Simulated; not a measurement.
# GaH4SCl at 2 levels of theory: results, times and hardware

GaH4SCl has 7 atoms, and is taken here as neutral and with spin multiplicity 1. A geometry optimisation at the PBE0/def2-SVP level (88 basis functions) needed 32 s, on 2 threads of an Arm Neoverse V2. Every run below took under a minute.

Neighbour distances at the start: Ga–Cl 2.22 Å, Ga–H 1.56 Å, S–H 1.35 to 1.38 Å. No bond of normal length joins GaH2Cl and H2S, which come within 2.57 Å. Geometry optimisation, run with an electronic-structure code. Settings: def2-SVP (88 functions). PBE0 took 32 s on 2 threads of an Arm Neoverse V2. Result: energy −2784.63552 hartree, dipole 3.46 D.

Neighbour distances at the start: Ga–Cl 2.17 Å, Ga–H 1.57 Å, S–H 1.36 to 1.39 Å. No bond of normal length joins GaH2Cl and H2S, which come within 1.87 Å. Geometry optimisation, run with an electronic-structure code. Settings: def2-SVP (88 functions). PBE took 41 s on 2 threads of an Arm Neoverse V1. Result: energy −2784.51579 hartree, dipole 3.36 D.

The PBE0 run was launched with `dft run input.yaml --threads 2 --pin off --max-ram 3072MiB --backend cpu --events-out ev --progress --plain --runs-dir out`.

Each time is the wall time of a single run on a shared host, where other jobs can slow it. The times of the program are those of a development build of December 2026. Unless noted, its times include a search for a lower state from other starts. Results belong to these settings; their convergence is not shown here.
